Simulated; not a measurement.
# Timings for C5H8OSi: r²SCAN, CCSD(T) and more

C5H8OSi (SMILES OC1=CCC=C1[SiH3]) has 15 atoms, and is taken here as neutral and with spin multiplicity 1. A run at the CCSD(T)/def2-SVP level (142 basis functions) finished in 16 s, on 2 threads of an Intel Xeon 6975P-C (Granite Rapids). Every run below took under a minute.

Neighbour distances include: Si–C 1.87 Å, C–O 1.35 Å, C–C 1.36 to 1.51 Å, Si–H 1.49 Å. Single points, computed with an electronic-structure code. Hardware for each run: 2 threads of an Intel Xeon 6975P-C (Granite Rapids).

| Method | Basis | Energy (hartree) | Correlation energy (hartree) | Wall time | Notes |
| --- | --- | --- | --- | --- | --- |
| MP2 | def2-TZVPP (340 functions) | −559.02912 | −1.16104 | 11 s | 11 frozen orbitals |
| CCSD(T) | def2-SVP (142 functions) | −558.50434 | −1.04150 | 16 s | 11 frozen orbitals |

No cost ratio is given, since the runs differ in settings.

Another geometry was used too. Neighbour distances include: Si–C 1.87 Å, C–O 1.36 Å, C–C 1.34 to 1.49 Å, Si–H 1.46 to 1.47 Å. Single point, run with an electronic-structure code. Settings: def2-SVP (142 functions); no search from other starts. r²SCAN-D4 took 1.6 s on 2 threads of an Intel Xeon 6975P-C (Granite Rapids). Result: energy −559.55133 hartree, HOMO–LUMO gap 3.86 eV.

The CCSD(T)/def2-SVP run was launched with `dft run input.yaml --threads 2 --pin off --max-ram 5220MiB --events-out events.jsonl --progress --plain --runs-dir runs`.

Times are wall-clock times, each measured once on a shared host, where other jobs can slow it. The program was a development build of December 2026, and later builds may differ in speed. Unless noted, its times include a search for a lower state from other starts. Results belong to these settings; their convergence is not shown here.
